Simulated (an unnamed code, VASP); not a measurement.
# Timings for SrCdI4: PBEsol and r²SCAN

The system is a crystal of composition SrCdI4. A relaxation of cell and atoms at the r²SCAN+rVV10 level (6 atoms, 4×4×4 k mesh) finished in 44 min in VASP, with 1 MPI rank on an Intel Xeon.

Starting cell: 6 atoms, space group I422, edges of 6.444 Å, angles of 109.7°, 109.7° and 109°, 34.33 Å³ per atom. Relaxation of cell and atoms, computed with VASP 6.6.1. Settings: plane waves to 550 eV with PAW (Cd, I, Sr_sv); a 4×4×4 k mesh; no spin polarisation. r²SCAN+rVV10 took 44 min with 1 MPI rank on an Intel Xeon. Result: relaxed volume 35.67 Å³/atom, no gap.

The time of r²SCAN+rVV10 includes a first relaxation with PBE, which took 11 min.

Starting cell: 12 atoms, space group P1, edges of 12.742, 6.347 and 6.358 Å, angles of 109.1°, 109.6° and 109.3°, 33.15 Å³ per atom. Relaxation of cell and atoms, run with the unnamed code. Settings: plane waves to 420 eV with PAW; a 4×4×4 k mesh; no spin polarisation; PBEsol. Result: relaxed volume 39.35 Å³/atom, gap 2.62 eV.

Each step of the r²SCAN+rVV10 run was launched with `mpirun -np 1 vasp_std > vasp.out`.

Each time is the wall time of a single run on a host shared with other jobs, which makes it rough. Gaps are read on the k mesh, which can miss the band edges. The results hold for the settings shown, and need not be converged.
